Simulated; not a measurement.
# Timings for C2H8NP: PBEsol and r²SCAN

C2H8NP has 12 atoms, and is taken here with a charge of −1 and with spin multiplicity 2. A run at the r²SCAN/pcseg-2 level (236 basis functions) finished in 14 s, on 4 threads of an Arm Neoverse V2. Every run below took under a minute.

Neighbour distances: P–N 1.70 Å, C–N 1.44 to 1.45 Å, P–H 1.42 to 1.44 Å, C–H 1.09 to 1.10 Å. Single point with forces, run with an electronic-structure code. Settings: aug-cc-pVDZ (168 functions); unrestricted. PBEsol took 7.0 s on 4 threads of an Arm Neoverse V2. Result: energy −475.60177 hartree.

Another geometry was used too. Neighbour distances: P–N 1.77 Å, C–N 1.30 to 1.41 Å, P–H 1.44 to 1.47 Å, C–H 1.07 to 1.16 Å. The geometry need not be a minimum. Single point, computed with an electronic-structure code. Settings: pcseg-2 (236 functions); unrestricted. r²SCAN took 14 s on 4 threads of an Arm Neoverse V2. Result: energy −476.99283 hartree.

The r²SCAN/pcseg-2 run was launched with `dft run in.yaml --threads 4 --pin off --events-out ev --progress --plain --max-ram 10444MiB`.

Times are wall-clock times, each measured once on a shared host, where other jobs can slow it. The program was a development build of December 2026, and later builds may differ in speed. Unless noted, its times include a search for a lower state from other starts. The results hold for the settings shown, and need not be converged.
